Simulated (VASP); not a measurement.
# The cost of calculations on BiO

The system is a crystal of composition BiO. A run at the r²SCAN level (2 atoms, 14×14×14 k mesh) finished in 14 min in VASP, with 1 MPI rank on a virtual AMD Turin.

Cell: 2 atoms, space group P4/mmm, edges of 3.437, 3.437 and 3.369 Å, angles of 90°, 19.89 Å³ per atom. Single points with forces and stress, computed with VASP 6.6.1. Settings: a 14×14×14 k mesh; no spin polarisation.
- PBE (plane waves to 600 eV with PAW (Bi_d, O)): 1.8 min with 1 MPI rank on an Intel Xeon; no gap, pressure 0.0 GPa
- r²SCAN (plane waves to 660 eV with PAW (Bi_d, O)): 14 min with 1 MPI rank on a virtual AMD Turin; no gap, pressure −2.6 GPa

No cost ratio is given, since the runs differ in hardware and settings. The time of r²SCAN includes a first step with PBE, which took 3.0 min. A busy host probably lengthened the run of r²SCAN.

Each step of the r²SCAN run was launched with `mpirun -np 1 vasp_std > vasp.out`.

Each time is the wall time of a single run on a host shared with other jobs, which makes it rough. The results hold for the settings shown, and need not be converged.
